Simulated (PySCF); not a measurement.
# What PBE0 and B3LYP cost for C5H6Cl2Si

C5H6Cl2Si (SMILES ClC(Cl)C1=C[SiH2]C=C1) has 14 atoms, and is taken here as neutral and with spin multiplicity 1. An NMR calculation at the B3LYP/pcSseg-1 level (187 basis functions) took 50 s in PySCF, on 1 thread of an Arm Neoverse N1.

Neighbour distances include: C–Cl 1.79 Å, Si–C 1.87 to 1.88 Å, C–C 1.35 to 1.49 Å, Si–H 1.49 Å. NMR calculations, run with PySCF 2.14.0 (with in-house routines). Settings: pcSseg-1 (187 functions); density fitting. Hardware for each run: 1 thread of an Arm Neoverse N1.

| Method | Mean C shielding (ppm) | Mean H shielding (ppm) | HOMO–LUMO gap (eV) | Wall time | Notes |
| --- | --- | --- | --- | --- | --- |
| B3LYP | 44.3 | 25.55 | 4.89 | 50 s |  |
| PBE0 | 49.4 | 25.09 | 5.29 | 51 s | continuum solvent, acetonitrile |

No cost ratio is given, since the runs differ in settings.

Each time is the wall time of a single run on a host shared with other jobs, which makes it rough. Results belong to these settings; their convergence is not shown here.
